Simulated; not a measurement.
C5H12AsCu at 3 levels of theory: results, times and hardware

C5H12AsCu has 19 atoms, and is taken here with a charge of −1 and with spin multiplicity 2. A run at the PBE0-D4/def2-SVP level (193 basis functions) took 9.0 s, on 4 threads of an AMD EPYC 9R45 (Zen 5).

Neighbour distances include: Cu–As 2.31 Å, C–As 1.96 Å, Cu–C 1.90 Å, C–C 1.35 Å. Single points, run with an electronic-structure code. Settings: def2-SVP (193 functions); unrestricted; no search from other starts. Hardware for each run: 4 threads of an AMD EPYC 9R45 (Zen 5).

Method     Energy (hartree)  Wall time  Notes
PBE-D4     −4072.57716       5.5 s      started from an earlier run
r²SCAN-D4  −4073.28610       4.7 s      started from an earlier run
PBE0-D4    −4072.67136       9.0 s

No ratio to PBE-D4 is drawn for r²SCAN-D4 or PBE0-D4, because of different settings or a start from an earlier run. The highest filled level lies above zero in at least one run, where the extra charge is then held only by the finite basis.

The PBE0-D4 run was launched with:
    dft run in.yaml --threads 4 --pin off --events-out ev --progress --plain --max-ram 4787MiB

Times are wall-clock times, each measured once on a host shared with other jobs, which makes it rough. The program was a development build of December 2026, and later builds may differ in speed. Results belong to these settings; their convergence is not shown here.
